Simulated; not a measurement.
# The cost of calculations on S2F

S2F has 3 atoms, and is taken here as neutral and with spin multiplicity 2. A run at the CCSD(T)/def2-QZVPP level (197 basis functions) needed 35 s, on 4 threads of an Arm Neoverse V2.

Neighbour distances: S–S 1.88 Å, S–F 1.63 Å. Single points, computed with an electronic-structure code. Settings: unrestricted.

| Method | Basis | Energy (hartree) | Correlation energy (hartree) | Wall time | Hardware | Notes |
| --- | --- | --- | --- | --- | --- | --- |
| BLYP | cc-pVDZ (50 functions) | −896.19227 | – | 1.4 s | 1 thread, Arm Neoverse V1 |  |
| PBE | cc-pVDZ (50 functions) | −895.77041 | – | 1.4 s | 1 thread, Arm Neoverse V1 |  |
| r²SCAN | cc-pVDZ (50 functions) | −896.10371 | – | 3.8 s | 1 thread, Arm Neoverse V1 |  |
| HF | cc-pVDZ (50 functions) | −894.45876 | – | 0.66 s | 1 thread, Arm Neoverse V1 |  |
| B3LYP | cc-pVDZ (50 functions) | −896.22456 | – | 2.6 s | 1 thread, Arm Neoverse V1 |  |
| PBE0 | cc-pVDZ (50 functions) | −895.82391 | – | 2.6 s | 1 thread, Arm Neoverse V1 |  |
| ωB97M-V | cc-pVDZ (50 functions) | −896.12792 | – | 11 s | 1 thread, Arm Neoverse V1 |  |
| B2PLYP | cc-pVDZ (50 functions) | −895.84301 | – | 3.1 s | 1 thread, Arm Neoverse V1 | 11 frozen orbitals |
| RPA@PBE | cc-pVDZ (50 functions) | −895.10789 | −0.68904 | 1.9 s | 1 thread, Arm Neoverse V1 | 11 frozen orbitals |
| CCSD(T) | cc-pVDZ (50 functions) | −894.93119 | −0.47244 | 3.4 s | 1 thread, Arm Neoverse V1 | 11 frozen orbitals |
| CCSD(T) | def2-TZVPP (115 functions) | −895.17328 | −0.63368 | 12 s | 1 × NVIDIA H100 + 2 threads, AMD EPYC 7R13 (Zen 3) | 11 frozen orbitals |
| CCSD(T) | def2-QZVPP (197 functions) | −895.25718 | −0.68869 | 35 s | 4 threads, Arm Neoverse V2 | 11 frozen orbitals |
| CCSDT(Q) | cc-pVDZ (50 functions) | −894.93402 | −0.47525 | 92 s | 1 thread, Arm Neoverse V1 | 11 frozen orbitals |

No ratio to PBE/cc-pVDZ is drawn for the higher levels, because of different hardware or settings or searches for a lower state. CCSDT(Q)/cc-pVDZ lies 2.83 millihartree below CCSD(T)/cc-pVDZ.

Another geometry was used too. Neighbour distances: S–S 1.91 Å, S–F 1.63 Å. The geometry need not be a minimum. Single points, computed with an electronic-structure code. Settings: cc-pVDZ (50 functions). Each run used 1 thread of an Arm Neoverse V1.

| Method | Energy (hartree) | Correlation energy (hartree) | Wall time | Notes |
| --- | --- | --- | --- | --- |
| PBE | −895.77181 | – | 1.4 s | unrestricted |
| MP2 | −894.89177 | −0.43189 | 1.6 s | 11 frozen orbitals; unrestricted; also forces |
| SC-NEVPT2(3,10) | −894.87256 | – | 14 s | frozen core; restricted open-shell; also forces |

No ratio to PBE is drawn for MP2 or SC-NEVPT2(3,10), since the runs differ in settings.

The CCSD(T)/def2-QZVPP run was launched with `dft run in.yaml --threads 4 --pin off --events-out ev --progress --plain --max-ram 9574MiB`.

Each time is the wall time of a single run on a host shared with other jobs, which makes it rough. Other jobs may have used the GPU too. The times of the program are those of a development build of December 2026. Unless noted, its times include a search for a lower state from other starts. Results belong to these settings; their convergence is not shown here.
